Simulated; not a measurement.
# Timings for ZnSiNH5O: MP2 and CCSD(T)

ZnSiNH5O has 9 atoms, and is taken here as neutral and with spin multiplicity 1. A run at the CCSD(T)/def2-SVP level (102 basis functions) took 4.8 s, on 2 threads of an AMD EPYC 9B45 (Zen 5).

Neighbour distances include: Zn–O 2.21 Å, Si–O 1.71 Å, Si–N 1.72 Å, Zn–H 1.57 to 1.58 Å. Single points, computed with an electronic-structure code. Each run used 2 threads of an AMD EPYC 9B45 (Zen 5).
- MP2 (def2-TZVPP, 238 functions; 12 frozen orbitals): 2.5 s; energy −2200.47077 hartree, correlation energy −1.42043 hartree
- CCSD(T) (def2-SVP, 102 functions; 12 frozen orbitals): 4.8 s; energy −2199.39959 hartree, correlation energy −0.86489 hartree

No ratio is drawn from the two times, since the runs differ in settings.

The CCSD(T)/def2-SVP run was launched with `dft run input.yaml --threads 2 --pin off --max-ram 5220MiB --events-out events.jsonl --progress --plain --runs-dir runs`.

Each time is the wall time of a single run on a shared host, where other jobs can slow it. The times of the program are those of a development build of December 2026. Unless noted, its times include a search for a lower state from other starts. The results hold for the settings shown, and need not be converged.
